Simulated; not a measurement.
# CH7BOSi at 11 levels of theory: results, times and hardware

CH7BOSi (SMILES BC[SiH2]O) has 11 atoms, and is taken here as neutral and with spin multiplicity 1. A run at the CCSD(T)/def2-TZVPP level (233 basis functions) finished in 4.8 min, on 2 threads of an AMD EPYC 7B13 (Zen 3). Every run below took under five minutes.

Neighbour distances include: Si–O 1.65 Å, Si–C 1.89 Å, B–C 1.53 Å, Si–H 1.48 to 1.49 Å. Single points, run with an electronic-structure code. Each one ran with 2 threads of an AMD EPYC 7B13 (Zen 3).

| Method | Basis | Energy (hartree) | Correlation energy (hartree) | HOMO–LUMO gap (eV) | Dipole (D) | Wall time | Notes |
| --- | --- | --- | --- | --- | --- | --- | --- |
| BLYP-D4 | def2-TZVPP (233 functions) | −431.93493 | – | 4.81 | – | 2.3 s |  |
| revPBE-D4 | def2-TZVPP (233 functions) | −431.89191 | – | 4.84 | – | 2.2 s |  |
| B97M-V | def2-TZVPP (233 functions) | −431.89734 | – | 5.45 | – | 8.5 s |  |
| r²SCAN-D4 | def2-TZVPP (233 functions) | −431.87433 | – | 5.45 | 1.81 | 4.8 s | also forces |
| HSE06-D4 | def2-TZVPP (233 functions) | −431.67765 | – | 6.34 | – | 3.4 s |  |
| LC-ωPBE | def2-TZVPP (233 functions) | −431.80377 | – | 12.13 | – | 2.8 s |  |
| PBE0-D4 | def2-TZVPP (233 functions) | −431.69302 | – | 7.12 | – | 3.0 s |  |
| B2PLYP | def2-TZVPP (233 functions) | −431.74541 | – | – | – | 5.5 s | 8 frozen orbitals |
| MP2 | def2-QZVPP (451 functions) | −431.24218 | −0.69187 | – | – | 22 s | 8 frozen orbitals |
| RPA@PBE | def2-TZVPP (233 functions) | −431.59853 | −1.11143 | – | – | 4.9 s | 8 frozen orbitals |
| CCSD(T) | def2-TZVPP (233 functions) | −431.24787 | −0.71394 | – | – | 4.8 min | 8 frozen orbitals |

On like hardware and at like settings, B2PLYP/def2-TZVPP took about 2.4 times as long as BLYP-D4/def2-TZVPP, RPA@PBE/def2-TZVPP about 2.2 times and CCSD(T)/def2-TZVPP about 130 times. No ratio to BLYP-D4/def2-TZVPP is drawn for r²SCAN-D4/def2-TZVPP or MP2/def2-QZVPP, since the runs differ in settings.

The CCSD(T)/def2-TZVPP run was launched with `dft run in.yaml --threads 2 --pin off --events-out ev --progress --plain --max-ram 4352MiB`.

Each time is the wall time of a single run on a shared host, where other jobs can slow it. The program was a development build of December 2026, and later builds may differ in speed. Unless noted, its times include a search for a lower state from other starts. The results hold for the settings shown, and need not be converged.
